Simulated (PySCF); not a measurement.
# Timings for C7H10O: HCTH407 and PBE0

C7H10O has 18 atoms, and is taken here as neutral and with spin multiplicity 1. An NMR calculation at the PBE0/pcSseg-1 level (186 basis functions) finished in 42 s in PySCF, on 1 thread of an Arm Neoverse V1.

Neighbour distances: C–O 1.20 Å, C–C 1.50 to 1.87 Å, C–H 1.08 to 1.11 Å. NMR calculations with field gradients, computed with PySCF 2.14.0 (with in-house routines). Settings: density fitting. Hardware for each run: 1 thread of an Arm Neoverse V1.
- HCTH407 (6-31++G**, 204 functions; also a triplet excitation): 57 s; mean C shielding 128.6 ppm, mean H shielding 29.04 ppm, HOMO–LUMO gap 3.74 eV
- PBE0 (pcSseg-1, 186 functions; also fields on a grid): 42 s; mean C shielding 118.4 ppm, mean H shielding 29.05 ppm, HOMO–LUMO gap 6.44 eV

No cost ratio is given, since the runs differ in settings.

Times are wall-clock times, each measured once on a shared host, where other jobs can slow it. The results hold for the settings shown, and need not be converged.
